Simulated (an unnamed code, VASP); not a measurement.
# How long does HSE06 take for B3SbAs2?

The system is a crystal of composition B3SbAs2. A run at the HSE06 level (6 atoms, 6×6×2 k mesh) finished in 67 s in the unnamed code, on 4 threads of an Arm Neoverse V1.

Cell: 6 atoms, space group P3m1, edges of 3.499, 3.499 and 8.579 Å, angles of 90°, 90° and 120°, 15.16 Å³ per atom. Single points with forces, stress and bands on a path, computed with the unnamed code. Settings: no spin polarisation. Each one ran with 4 threads of an Arm Neoverse V1.
- PBE (plane waves to 420 eV with PAW; 12×12×4 mesh): 8.5 s; gap 0.76 eV, pressure 1.8 GPa, largest force 0.078 eV/Å
- r²SCAN (plane waves to 500 eV with PAW; 12×12×4 mesh; also fields on a grid): 14 s; gap 0.90 eV, pressure 0.0 GPa, largest force 0.001 eV/Å
- HSE06 (plane waves to 420 eV with PAW; 6×6×2 mesh): 67 s; gap 1.43 eV, pressure −1.3 GPa, largest force 0.042 eV/Å
- PBE0 (plane waves to 420 eV with PAW; 6×6×2 mesh): 66 s; gap 2.11 eV, pressure −1.4 GPa, largest force 0.048 eV/Å

No ratio to PBE is drawn for r²SCAN, HSE06 or PBE0, since the runs differ in settings.

Starting cell: 6 atoms, space group P3m1, edges of 3.516, 3.516 and 8.622 Å, angles of 90°, 90° and 120°, 15.38 Å³ per atom. Relaxation of cell and atoms, computed with VASP 6.6.1. Settings: plane waves to 550 eV with PAW (As, B, Sb); a 12×12×4 k mesh; no spin polarisation. r²SCAN result: relaxed volume 15.19 Å³/atom, gap 0.89 eV.

The HSE06 run was launched with `dft run input.yaml --threads 4 --pin off --max-ram 6451MiB --backend cpu --events-out ev --progress --plain --runs-dir out`.

Each time is the wall time of a single run on a host shared with other jobs, which makes it rough. The times of the unnamed code are those of a development build of December 2026. Gaps are read on the k mesh, which can miss the band edges. The results hold for the settings shown, and need not be converged.
